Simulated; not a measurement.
# The cost of calculations on CHBGa

CHBGa has 4 atoms, and is taken here as neutral and with spin multiplicity 6, which need not be its ground state. A run at the CCSDT(Q)/cc-pVDZ level (60 basis functions) needed 2.4 min, on 1 thread of an Intel Xeon at 2.5 GHz.

Neighbour distances: Ga–C 1.92 Å, Ga–B 2.29 Å, B–C 1.41 Å, C–H 1.08 Å. Single points, computed with an electronic-structure code. Settings: cc-pVDZ (60 functions). Each one ran with 1 thread of an Intel Xeon at 2.5 GHz.

| Method | Energy (hartree) | Correlation energy (hartree) | Wall time | Notes |
| --- | --- | --- | --- | --- |
| PBE | −1987.65054 | – | 14 s | unrestricted |
| r²SCAN | −1987.99620 | – | 26 s | unrestricted |
| HF | −1986.08746 | – | 11 s | unrestricted |
| HSE06 | −1987.69984 | – | 18 s | unrestricted |
| PBE0 | −1987.70405 | – | 21 s | unrestricted |
| ωB97M-V | −1987.89519 | – | 28 s | unrestricted |
| B2PLYP | −1987.53846 | – | 15 s | 16 frozen orbitals; unrestricted |
| MP2 | −1986.28075 | −0.19330 | 19 s | 11 frozen orbitals; unrestricted; also forces |
| RPA@PBE | −1986.40084 | −0.35529 | 21 s | 16 frozen orbitals; unrestricted |
| SC-NEVPT2(11,11) | −1986.25745 | – | 35 s | frozen core; restricted open-shell |
| CCSD(T) | −1986.29722 | −0.20976 | 66 s | 16 frozen orbitals; unrestricted |
| CCSDT(Q) | −1986.29902 | −0.21155 | 2.4 min | 16 frozen orbitals; unrestricted |

No ratio to PBE is drawn for the higher levels, because of different settings or searches for a lower state. CCSDT(Q) lies 1.80 millihartree below CCSD(T). A busy host probably lengthened several of these runs.

The CCSDT(Q) run was launched with `dft run in.yaml --threads 1 --pin off --events-out ev --progress --plain --max-ram 2393MiB`.

Each time is the wall time of a single run on a shared host, where other jobs can slow it. The program was a development build of December 2026, and later builds may differ in speed. Unless noted, its times include a search for a lower state from other starts. The results hold for the settings shown, and need not be converged.
